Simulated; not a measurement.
# The cost of calculations on CuH8O4

CuH8O4 has 13 atoms, and is taken here with a charge of +3 and with spin multiplicity 3, which need not be its ground state. A run at the CCSD(T)/def2-SVP level (127 basis functions) needed 36 s, on 4 threads of an Intel Xeon 6975P-C (Granite Rapids), building on an earlier run.

Neighbour distances: Cu–O 1.96 Å, O–H 0.98 Å. Single points, computed with an electronic-structure code. Settings: unrestricted; no search from other starts. Each one ran with 4 threads of an Intel Xeon 6975P-C (Granite Rapids).
- PBE-D4 (def2-TZVP, 217 functions; started from an earlier run): 2.4 s; energy −1944.44292 hartree
- CAM-B3LYP-D4 (def2-TZVP, 217 functions; started from an earlier run): 12 s; energy −1944.97765 hartree
- PBE0-D4 (def2-TZVP, 217 functions): 6.0 s; energy −1944.41833 hartree
- CCSD(T) (def2-SVP, 127 functions; 13 frozen orbitals; started from an earlier run): 36 s; energy −1942.34096 hartree, correlation energy −1.02528 hartree

No ratio to PBE-D4/def2-TZVP is drawn for CAM-B3LYP-D4/def2-TZVP, PBE0-D4/def2-TZVP or CCSD(T)/def2-SVP, because of different settings or a start from an earlier run.

The CCSD(T)/def2-SVP run was launched with `dft run in.yaml --threads 4 --pin off --events-out ev --progress --plain --max-ram 8704MiB`.

Each time is the wall time of a single run on a host shared with other jobs, which makes it rough. The program was a development build of December 2026, and later builds may differ in speed. Results belong to these settings; their convergence is not shown here.
